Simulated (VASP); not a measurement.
# CH3AlBr2: results and run times by method

The system is CH3AlBr2 in a periodic box. A relaxation of the atoms at the SCAN-D3(BJ) level (7 atoms, 1×1×1 k mesh) needed 35 min in VASP, with 1 MPI rank on an Intel Xeon Platinum 8488C (Sapphire Rapids).

Starting cell: 7 atoms, edges of 13.000, 13.000 and 12.000 Å, angles of 90°. Relaxation of the atoms, run with VASP 6.6.1. Settings: plane waves to 400 eV with PAW (Al, Br, C_s, H_s); a 1×1×1 k mesh; no spin polarisation. SCAN-D3(BJ) took 35 min with 1 MPI rank on an Intel Xeon Platinum 8488C (Sapphire Rapids). Result: gap 5.87 eV.

The cell is the same as at the start above. Single point with forces, stress and fields on a grid, run with VASP 6.6.1. Settings: plane waves to 520 eV with PAW (Al, Br, C, H); a 1×1×1 k mesh; no spin polarisation. PBE took 3.4 min with 1 MPI rank on an Intel Xeon Platinum 8488C (Sapphire Rapids). Result: gap 5.24 eV, largest force 0.210 eV/Å.

The SCAN-D3(BJ) run was launched with `mpirun -np 1 vasp_gam > vasp.out`.

Each time is the wall time of a single run on a host shared with other jobs, which makes it rough. Gaps lie between the cell's highest filled and lowest empty level on the k mesh. Results belong to these settings; their convergence is not shown here.
